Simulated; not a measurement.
# Timings for MgBSiH5: PBE, CCSD(T) and more

MgBSiH5 (SMILES [MgH][BH][SiH3]) has 8 atoms, and is taken here as neutral and with spin multiplicity 1. A run at the CCSD(T)/def2-TZVPP level (175 basis functions) took 40 s, on 2 threads of an Arm Neoverse V1.

Neighbour distances include: B–Si 2.00 Å, Mg–B 2.28 Å, Si–H 1.49 to 1.50 Å, Mg–H 1.71 Å. Single points, run with an electronic-structure code. Settings: def2-TZVPP (175 functions). Each run used 2 threads of an Arm Neoverse V1.

| Method | Energy (hartree) | Correlation energy (hartree) | HOMO–LUMO gap (eV) | Wall time | Notes |
| --- | --- | --- | --- | --- | --- |
| PBE-D4 | −517.02657 | – | – | 1.9 s |  |
| r²SCAN-D4 | −517.27644 | – | – | 4.0 s |  |
| B3LYP-D4 | −517.41918 | – | – | 3.0 s |  |
| PBE0-D4 | −517.08618 | – | 3.76 | 2.6 s |  |
| ωB97M-V | −517.28869 | – | – | 11 s |  |
| CCSD(T) | −516.57236 | −0.49779 | – | 40 s | 7 frozen orbitals |

At the same numerical settings on the same kind of machine, r²SCAN-D4 took about 2.1 times as long as PBE-D4, ωB97M-V about 5.5 times and CCSD(T) about 21 times.

Neighbour distances at the start include: B–Si 1.95 Å, Mg–B 2.11 Å, Si–H 1.48 to 1.50 Å, Mg–H 1.73 Å. Geometry optimisations, computed with an electronic-structure code.

| Method | Basis | Energy (hartree) | Dipole (D) | Wall time | Hardware |
| --- | --- | --- | --- | --- | --- |
| r²SCAN-D4 | def2-SVP (75 functions) | −517.07695 | 0.75 | 51 s | 1 thread, Arm Neoverse V1 |
| PBE0-D4 | def2-TZVP (130 functions) | −517.08539 | 0.77 | 36 s | 2 threads, Arm Neoverse V1 |

No cost ratio is given, since the runs differ in hardware and settings.

The CCSD(T)/def2-TZVPP run was launched with `dft run in.yaml --threads 2 --pin off --events-out ev --progress --plain --max-ram 4352MiB`.

Each time is the wall time of a single run on a host shared with other jobs, which makes it rough. The times of the program are those of a development build of December 2026. Unless noted, its times include a search for a lower state from other starts. Results belong to these settings; their convergence is not shown here.
